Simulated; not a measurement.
# Timings for GeSi3H10O: r²SCAN, CCSD(T) and more

GeSi3H10O (SMILES O[SiH2][SiH]([SiH3])[GeH3]) has 15 atoms, and is taken here as neutral and with spin multiplicity 1. A run at the CCSD(T)/def2-SVP level (150 basis functions) finished in 83 s, on 2 threads of an Arm Neoverse N1. Every run below took under five minutes.

Neighbour distances include: Ge–Si 2.38 Å, Si–Si 2.35 Å, Si–O 1.67 Å, Ge–H 1.54 Å. Single points, run with an electronic-structure code. Each one ran with 2 threads of an Arm Neoverse N1.
- PBE0 (def2-SVPD, 213 functions; also forces): 23 s; energy −3025.45793 hartree, HOMO–LUMO gap 6.82 eV, dipole 1.09 D
- MP2 (def2-TZVPP, 345 functions; 25 frozen orbitals): 33 s; energy −3023.84245 hartree, correlation energy −0.88569 hartree
- CCSD(T) (def2-SVP, 150 functions; 25 frozen orbitals): 83 s; energy −3023.10388 hartree, correlation energy −0.82140 hartree

No ratio to PBE0/def2-SVPD is drawn for MP2/def2-TZVPP or CCSD(T)/def2-SVP, since the runs differ in settings.

Another geometry was used too. Neighbour distances include: Ge–Si 2.35 Å, Si–Si 2.32 to 2.33 Å, Si–O 1.63 Å, Ge–H 1.50 Å. Single point, computed with an electronic-structure code. Settings: def2-SVP (150 functions); no search from other starts. r²SCAN-D4 took 7.2 s on 2 threads of an Arm Neoverse N1. Result: energy −3026.02188 hartree, HOMO–LUMO gap 5.46 eV.

The CCSD(T)/def2-SVP run was launched with `dft run input.yaml --threads 2 --pin off --max-ram 5220MiB --events-out events.jsonl --progress --plain --runs-dir runs`.

Each time is the wall time of a single run on a host shared with other jobs, which makes it rough. The program was a development build of December 2026, and later builds may differ in speed. Unless noted, its times include a search for a lower state from other starts. Results belong to these settings; their convergence is not shown here.
